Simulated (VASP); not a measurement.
# The cost of calculations on Os3H

The system is a crystal of composition Os3H. A run at the r²SCAN level (4 atoms, 9×9×9 k mesh) finished in 93 s in VASP, with 1 MPI rank on an AMD EPYC 7R13 (Zen 3).

Starting cell: 4 atoms, space group Pm-3m, edges of 3.873 Å, angles of 90°, 14.53 Å³ per atom. Relaxation of cell and atoms, computed with VASP 6.6.1. Settings: plane waves to 600 eV with PAW (H, Os); a 4×4×4 k mesh; no spin polarisation. PBE took 30 s with 1 MPI rank on an AMD EPYC (Zen 5). Result: relaxed volume 13.85 Å³/atom, no gap.

Another cell: 4 atoms, space group Pm-3m, edges of 3.622 Å, angles of 90°, 11.88 Å³ per atom. Single point, run with VASP 6.6.1. Settings: plane waves to 660 eV with PAW (H, Os); a 9×9×9 k mesh; no spin polarisation. r²SCAN took 93 s with 1 MPI rank on an AMD EPYC 7R13 (Zen 3). Result: no gap, pressure 27.7 GPa.

The time of r²SCAN includes a first step with PBE, which took 24 s.

Each step of the r²SCAN run was launched with `mpirun -np 1 vasp_std > vasp.out`.

Each time is the wall time of a single run on a shared host, where other jobs can slow it. The results hold for the settings shown, and need not be converged.
